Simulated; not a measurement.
# Timings for SiOF2: PBE, B3LYP and more

SiOF2 has 4 atoms, and is taken here as neutral and with spin multiplicity 1. A run at the B3LYP-D4/def2-TZVPP level (135 basis functions) took 1.4 s, on 2 threads of an Arm Neoverse V1.

Neighbour distances: Si–O 1.52 Å. No bond of normal length joins SiO, F and F, which come within 1.75 Å. Single points, computed with an electronic-structure code. Settings: def2-TZVPP (135 functions). Each one ran with 2 threads of an Arm Neoverse V1.
- PBE-D4: 3.7 s; energy −563.88411 hartree
- r²SCAN-D4: 4.4 s; energy −564.11894 hartree
- B3LYP-D4: 1.4 s; energy −564.27774 hartree
- PBE0-D4: 1.6 s; energy −563.84636 hartree, HOMO–LUMO gap 2.44 eV
- ωB97M-V: 4.9 s; energy −564.15186 hartree

On like hardware and at like settings, r²SCAN-D4 took about 1.2 times as long as PBE-D4, and ωB97M-V about 1.3 times.

The B3LYP-D4 run was launched with `dft run in.yaml --threads 2 --pin off --events-out ev --progress --plain --max-ram 4352MiB`.

Times are wall-clock times, each measured once on a shared host, where other jobs can slow it. The times of the program are those of a development build of December 2026. Unless noted, its times include a search for a lower state from other starts. Results belong to these settings; their convergence is not shown here.
